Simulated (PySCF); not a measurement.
C5H8GeO at 2 levels of theory: results, times and hardware

C5H8GeO (SMILES CC#[C][GeH2][C](C)=O) has 15 atoms, and is taken here as neutral and with spin multiplicity 1. An NMR calculation at the PBE0/pcSseg-1 level (183 basis functions) finished in 18 s in PySCF, on 1 thread of an Arm Neoverse V2.

Neighbour distances include: Ge–C 1.89 to 2.01 Å, C–O 1.20 Å, C–C 1.21 to 1.50 Å, Ge–H 1.50 to 1.51 Å. NMR calculations, run with PySCF 2.14.0 (with in-house routines). Settings: density fitting. Hardware for each run: 1 thread of an Arm Neoverse V2.

Method  Basis                     Mean C shielding (ppm)  Mean H shielding (ppm)  HOMO–LUMO gap (eV)  Wall time  Notes
B97-D   def2-SVP (156 functions)  105.9                   29.22                   3.36                28 s       also fields on a grid
PBE0    pcSseg-1 (183 functions)  92.0                    28.86                   5.75                18 s

No ratio is drawn from the two times, since the runs differ in settings.

Each time is the wall time of a single run on a host shared with other jobs, which makes it rough. Results belong to these settings; their convergence is not shown here.
